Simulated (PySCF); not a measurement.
# The cost of calculations on C17H15OPS

C17H15OPS (SMILES O=P(Cc1cccs1)(c1ccccc1)c1ccccc1) has 35 atoms, and is taken here as neutral and with spin multiplicity 1. An NMR calculation at the PBE0/pcSseg-2 level (944 basis functions) took 2.0 min in PySCF, on 4 threads of an Intel Xeon Platinum 8488C (Sapphire Rapids).

Neighbour distances include: P–O 1.50 Å, C–S 1.72 to 1.73 Å, C–P 1.81 to 1.84 Å, C–C 1.37 to 1.49 Å. NMR calculations, run with PySCF 2.14.0 (with in-house routines). Settings: pcSseg-2 (944 functions); density fitting. Each one ran with 4 threads of an Intel Xeon Platinum 8488C (Sapphire Rapids).
- KT3: 53 s; mean C shielding 58.6 ppm, mean H shielding 24.37 ppm, HOMO–LUMO gap 3.52 eV
- PBE0: 2.0 min; mean C shielding 50.1 ppm, mean H shielding 24.03 ppm, HOMO–LUMO gap 5.30 eV

No ratio is drawn from the two times, since the runs differ in settings.

Each time is the wall time of a single run on a shared host, where other jobs can slow it. Results belong to these settings; their convergence is not shown here.
